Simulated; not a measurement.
# Timings for Ga64AlO96: PBE, HSE06 and more

The system is a supercell of composition Ga64AlO96 with a charge of +1 per cell. A run at the HSE06 level (161 atoms, 1×1×1 k mesh) needed 29 s, on one NVIDIA H100 GPU and 4 threads of an AMD EPYC 7R13 (Zen 3), building on an earlier run.

Cell: 161 atoms, edges of 12.456, 12.333 and 11.754 Å, angles of 90°, 103.7° and 90°, 10.90 Å³ per atom. Single points with forces, run with an electronic-structure code. Settings: a 1×1×1 k mesh; no spin polarisation. Each one ran with one NVIDIA H100 GPU and 4 threads of an AMD EPYC 7R13 (Zen 3).
- PBE (plane waves to 420 eV with PAW (an earlier set); started from an earlier run): 3.4 s; gap 2.21 eV, largest force 0.021 eV/Å
- r²SCAN (plane waves to 500 eV with PAW (an earlier set)): 3.3 s; gap 2.19 eV, largest force 0.283 eV/Å
- HSE06 (plane waves to 420 eV with PAW (an earlier set); started from an earlier run; also populations and analysis of states): 29 s; gap 2.34 eV, largest force 0.380 eV/Å

No ratio to PBE is drawn for r²SCAN or HSE06, since the runs differ in settings. The gap is 0.13 eV wider with HSE06 than with PBE. At one k point in this cell, the results of HSE06 may be off.

Times are wall-clock times, each measured once on a host shared with other jobs, which makes it rough. Other jobs may have used the GPU too. The times of the program are those of a development build of December 2026. Gaps lie between the cell's highest filled and lowest empty level on the k mesh. Results belong to these settings; their convergence is not shown here.
